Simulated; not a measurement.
# How long does r²SCAN take for GeSi7?

The system is a crystal of composition GeSi7. A run at the r²SCAN level (8 atoms, 10×10×4 k mesh) needed 96 s, on 1 thread of an Intel Xeon at 2.5 GHz (Skylake/Cascade Lake). Every run below took under five minutes.

Cell: 8 atoms, space group P-4m2, edges of 3.891, 3.891 and 11.002 Å, angles of 90°, 20.82 Å³ per atom. Single points with forces and stress, computed with an electronic-structure code. Settings: no spin polarisation. Hardware for each run: 1 thread of an Intel Xeon at 2.5 GHz (Skylake/Cascade Lake).
- PBE (plane waves to 420 eV with PAW; 4×4×2 mesh): 8.6 s; gap 0.55 eV, pressure 0.1 GPa, largest force 0.007 eV/Å
- r²SCAN (plane waves to 500 eV with PAW; 10×10×4 mesh): 96 s; gap 0.74 eV, pressure −1.6 GPa, largest force 0.092 eV/Å

No cost ratio is given, since the runs differ in settings.

The r²SCAN run was launched with `dft run input.yaml --threads 1 --pin off --max-ram 2560MiB --backend cpu --events-out ev --progress --plain --runs-dir out`.

Each time is the wall time of a single run on a host shared with other jobs, which makes it rough. The times of the program are those of a development build of December 2026. Gaps are read on the k mesh, which can miss the band edges. The results hold for the settings shown, and need not be converged.
